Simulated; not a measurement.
# GdS at 2 levels of theory: results, times and hardware

The system is a crystal of composition GdS. A run at the HSE06 level (4 atoms, 6×6×4 k mesh) took 2.6 min, on 2 threads of an AMD EPYC 7R43 (Zen 3), building on an earlier run. Every run below took under five minutes.

Cell: 4 atoms, space group P6_3/mmc, edges of 3.808, 3.808 and 7.190 Å, angles of 90°, 90° and 120°, 22.58 Å³ per atom. Single points with forces, stress and populations, run with an electronic-structure code. Settings: plane waves to 420 eV with PAW. Each one ran with 2 threads of an AMD EPYC 7R43 (Zen 3).

| Method | k mesh | Gap (eV) | Pressure (GPa) | Net moment (μB) | Wall time | Notes |
| --- | --- | --- | --- | --- | --- | --- |
| PBE+U | 8×8×4 | none | 9.5 | – | 12 s | U = 6 eV on Gd; no spin polarisation |
| HSE06 | 6×6×4 | none | −0.6 | 15.25 | 2.6 min | spin-polarised; started from an earlier run; also fields on a grid |

No ratio is drawn from the two times, since the runs differ in settings.

The HSE06 run was launched with `dft run input.yaml --threads 2 --pin off --max-ram 2662MiB --backend cpu --events-out ev --progress --plain --runs-dir out`.

Times are wall-clock times, each measured once on a host shared with other jobs, which makes it rough. The program was a development build of December 2026, and later builds may differ in speed. With spin, its times can include a search for a lower state. The results hold for the settings shown, and need not be converged.
